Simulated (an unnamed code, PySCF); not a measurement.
What r²SCAN and MP2 cost for C2H5ClO2Si

C2H5ClO2Si (SMILES Cl[SiH]1OCCO1) has 11 atoms, and is taken here as neutral and with spin multiplicity 1. A run at the MP2/def2-TZVPP level (278 basis functions) needed 6.0 s in the unnamed code, on 2 threads of an AMD EPYC 9R14 (Zen 4).

Neighbour distances include: Si–Cl 2.06 Å, Si–O 1.67 Å, C–O 1.43 Å, C–C 1.55 Å. Single points, run with the unnamed code. Hardware for each run: 2 threads of an AMD EPYC 9R14 (Zen 4).

Method   Basis                       Energy (hartree)  Correlation energy (hartree)  Wall time  Notes
MP2      def2-TZVPP (278 functions)  −978.16198        −1.10231                      6.0 s      14 frozen orbitals
CCSD(T)  def2-SVP (117 functions)    −977.44440        −0.93086                      11 s       14 frozen orbitals

No ratio is drawn from the two times, since the runs differ in settings.

Another geometry was used too. Neighbour distances include: Si–Cl 2.05 Å, Si–O 1.66 Å, C–O 1.42 Å, C–C 1.54 Å. NMR calculation, run with PySCF 2.14.0 (with in-house routines). Settings: pcSseg-2 (300 functions); density fitting; B97-2. Result: mean C shielding 115.1 ppm, mean H shielding 27.09 ppm, HOMO–LUMO gap 8.51 eV.

Another geometry was used too. Neighbour distances include: Si–Cl 1.98 Å, Si–O 1.64 Å, C–O 1.40 Å, C–C 1.55 Å. Single point, run with the unnamed code. Settings: def2-SVP (117 functions); no search from other starts. r²SCAN-D4 took 1.5 s on 2 threads of an AMD EPYC 9R14 (Zen 4). Result: energy −978.88585 hartree.

The MP2/def2-TZVPP run was launched with:
    dft run input.yaml --threads 2 --pin off --max-ram 4350MiB --events-out events.jsonl --progress --plain --runs-dir runs

Times are wall-clock times, each measured once on a shared host, where other jobs can slow it. The times of the unnamed code are those of a development build of December 2026. Unless noted, its times include a search for a lower state from other starts. Results belong to these settings; their convergence is not shown here.
